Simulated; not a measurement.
GeSiNH2F2 at 3 levels of theory: results, times and hardware

GeSiNH2F2 (SMILES F[SiH][NH][Ge][F]) has 7 atoms, and is taken here as neutral and with spin multiplicity 2. A run at the CCSD(T)/def2-SVP level (102 basis functions) finished in 24 s, on 2 threads of an Intel Xeon 6975P-C (Granite Rapids). Every run below took under a minute.

Neighbour distances include: Ge–F 1.78 Å, Ge–N 1.88 Å, Si–F 1.62 Å, Si–N 1.74 Å. Single points, computed with an electronic-structure code. Settings: unrestricted. Each run used 2 threads of an Intel Xeon 6975P-C (Granite Rapids).

Method   Basis                       Energy (hartree)  Correlation energy (hartree)  Wall time  Notes
MP2      def2-TZVPP (211 functions)  −2620.06415       −1.03265                      9.3 s      17 frozen orbitals
CCSD(T)  def2-SVP (102 functions)    −2619.18800       −0.86007                      24 s       17 frozen orbitals

No ratio is drawn from the two times, since the runs differ in settings.

Another geometry was used too. Neighbour distances include: Ge–F 1.84 Å, Ge–N 1.85 Å, Si–F 1.63 Å, Si–N 1.72 Å. Single point, computed with an electronic-structure code. Settings: def2-SVP (102 functions); unrestricted; no search from other starts. r²SCAN-D4 took 2.1 s on 2 threads of an Intel Xeon 6975P-C (Granite Rapids). Result: energy −2621.52516 hartree.

The CCSD(T)/def2-SVP run was launched with:
    dft run input.yaml --threads 2 --pin off --max-ram 4350MiB --events-out events.jsonl --progress --plain --runs-dir runs

Times are wall-clock times, each measured once on a shared host, where other jobs can slow it. The program was a development build of December 2026, and later builds may differ in speed. Unless noted, its times include a search for a lower state from other starts. Results belong to these settings; their convergence is not shown here.
